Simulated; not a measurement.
What PBE and CCSD(T) cost for Ti2H6O7

Ti2H6O7 has 15 atoms, and is taken here as neutral and with spin multiplicity 1. A run at the CCSD(T)/def2-TZVPP level took 39 s, on one NVIDIA H100 GPU and 4 threads of an AMD EPYC 7R13 (Zen 3). Every run below took under a minute.

Neighbour distances: Ti–Ti 3.11 Å, Ti–O 1.76 to 1.83 Å, O–H 0.96 to 0.98 Å. Single points, computed with an electronic-structure code. Settings: def2-TZVPP. Each one ran with one NVIDIA H100 GPU and 4 threads of an AMD EPYC 7R13 (Zen 3).

Method     Energy (hartree)  Dipole (D)  Wall time  Notes
LDA        −2222.06824       0.56        2.1 s      also forces
PBE-D4     −2228.89099       0.54        2.4 s      also forces
B97M-V     −2229.24889       0.53        3.5 s      also forces
r²SCAN-D4  −2229.55514       0.54        2.7 s      also forces
B3LYP-D4   −2229.89451       0.54        2.4 s      also forces
PBE0-D4    −2228.87098       0.53        2.9 s      also forces
ωB97M-V    −2229.54916       0.54        3.9 s      also forces
B2PLYP     −2229.18239       –           3.4 s
MP2        −2227.58691       –           1.7 s
CCSD(T)    −2227.69852       –           39 s

No ratio to PBE-D4 is drawn for the higher levels, because of different settings or a GPU on a shared host.

Times are wall-clock times, each measured once on a shared host, where other jobs can slow it. Other jobs may have used the GPU too. The program was a development build of December 2026, and later builds may differ in speed. Unless noted, its times include a search for a lower state from other starts. Results belong to these settings; their convergence is not shown here.
